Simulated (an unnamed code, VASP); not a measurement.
# Rb2U2O7 at 2 levels of theory: results, times and hardware

The system is a periodic cell of composition Rb2U2O7. A run at the r²SCAN level (22 atoms, 3×3×3 k mesh) needed 2.2 min in the unnamed code, on 1 thread of an Intel Xeon Platinum 8559C (Emerald Rapids).

Starting cell: 22 atoms, space group P2_1/c, edges of 7.323, 8.004 and 6.950 Å, angles of 90°, 108.8° and 90°, 17.53 Å³ per atom. Relaxation of the atoms, run with VASP 6.6.1. Settings: plane waves to 640 eV with PAW (O, Rb_sv, U); a 3×3×3 k mesh; no spin polarisation. PBE result: gap 1.74 eV.

Cell: 22 atoms, space group P2_1/c, edges of 7.323, 8.004 and 6.950 Å, angles of 90°, 108.8° and 90°, 17.53 Å³ per atom. Single point with forces, stress, populations and field gradients, run with the unnamed code. Settings: plane waves to 500 eV with PAW; a 3×3×3 k mesh; no spin polarisation. r²SCAN took 2.2 min on 1 thread of an Intel Xeon Platinum 8559C (Emerald Rapids). Result: gap 2.06 eV, pressure 0.4 GPa, largest force 0.517 eV/Å.

The forces show that the atoms are well away from equilibrium.

The r²SCAN run was launched with `dft run input.yaml --threads 1 --pin off --max-ram 3072MiB --backend cpu --events-out ev --progress --plain --runs-dir out`.

Times are wall-clock times, each measured once on a shared host, where other jobs can slow it. The times of the unnamed code are those of a development build of December 2026. Gaps are read on the k mesh, which can miss the band edges. The results hold for the settings shown, and need not be converged.
